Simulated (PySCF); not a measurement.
# C8H6N2: results and run times by method

C8H6N2 (SMILES N#CC12C=CCC1(C#N)C2) has 16 atoms, and is taken here as neutral and with spin multiplicity 1. An NMR calculation at the PBE0/pcSseg-1 level (200 basis functions) finished in 15 s in PySCF, on 1 thread of an AMD EPYC 9R45 (Zen 5).

Neighbour distances: C–N 1.14 Å, C–C 1.33 to 1.54 Å, C–H 1.08 to 1.09 Å. NMR calculations, computed with PySCF 2.14.0 (with in-house routines). Settings: density fitting.
- PBE0 (pcSseg-1, 200 functions): 15 s on 1 thread of an AMD EPYC 9R45 (Zen 5); mean C shielding 103.9 ppm, mean H shielding 28.29 ppm, HOMO–LUMO gap 7.07 eV
- ωB97X-D (MINI, 56 functions; also field gradients): 13 s on 1 thread of an Intel Xeon Platinum 8488C (Sapphire Rapids); mean C shielding 162.1 ppm, mean H shielding 26.54 ppm, HOMO–LUMO gap 11.26 eV

No cost ratio is given, since the runs differ in hardware and settings.

Times are wall-clock times, each measured once on a shared host, where other jobs can slow it. Results belong to these settings; their convergence is not shown here.
